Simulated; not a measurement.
# Timings for BSiAsH4: HF and r²SCAN

BSiAsH4 has 7 atoms, and is taken here as neutral and with spin multiplicity 1. A run at the r²SCAN-D4/def2-SVP level (84 basis functions) finished in 4.8 s, on 1 thread of an AMD EPYC (Zen 3). Every run below took under ten seconds.

Neighbour distances include: Si–As 2.39 Å, B–As 1.95 Å, As–H 1.52 Å, Si–H 1.51 Å. Single points, computed with an electronic-structure code. Each one ran with 1 thread of an AMD EPYC (Zen 3).
- r²SCAN-D4 (def2-SVP, 84 functions; no search from other starts): 4.8 s; energy −2552.09359 hartree, HOMO–LUMO gap 1.75 eV
- HF (STO-3G, 36 functions): 0.66 s; energy −2521.51331 hartree

No cost ratio is given, since the runs differ in settings.

The r²SCAN-D4/def2-SVP run was launched with `dft run input.yaml --threads 1 --pin off --max-ram 2610MiB --events-out events.jsonl --progress --plain --runs-dir runs`.

Each time is the wall time of a single run on a host shared with other jobs, which makes it rough. The program was a development build of December 2026, and later builds may differ in speed. Unless noted, its times include a search for a lower state from other starts. Results belong to these settings; their convergence is not shown here.
